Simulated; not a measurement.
# How long does r²SCAN take for CHAlBCl?

CHAlBCl has 5 atoms, and is taken here as neutral and with spin multiplicity 1. A run at the r²SCAN-D4/def2-SVP level (69 basis functions) took 1.1 s, on 1 thread of an Intel Xeon Platinum 8488C (Sapphire Rapids). Every run below took under ten seconds.

Neighbour distances: B–Cl 1.67 Å, Al–C 1.84 Å, B–C 1.40 Å, Al–H 1.60 Å. Single points, run with an electronic-structure code. Hardware for each run: 1 thread of an Intel Xeon Platinum 8488C (Sapphire Rapids).
- r²SCAN-D4 (def2-SVP, 69 functions; no search from other starts): 1.1 s; energy −765.75593 hartree
- HF (STO-3G, 29 functions): 0.12 s; energy −755.80840 hartree

No cost ratio is given, since the runs differ in settings.

The r²SCAN-D4/def2-SVP run was launched with `dft run input.yaml --threads 1 --pin off --max-ram 2610MiB --events-out events.jsonl --progress --plain --runs-dir runs`.

Times are wall-clock times, each measured once on a shared host, where other jobs can slow it. The times of the program are those of a development build of December 2026. Unless noted, its times include a search for a lower state from other starts. The results hold for the settings shown, and need not be converged.
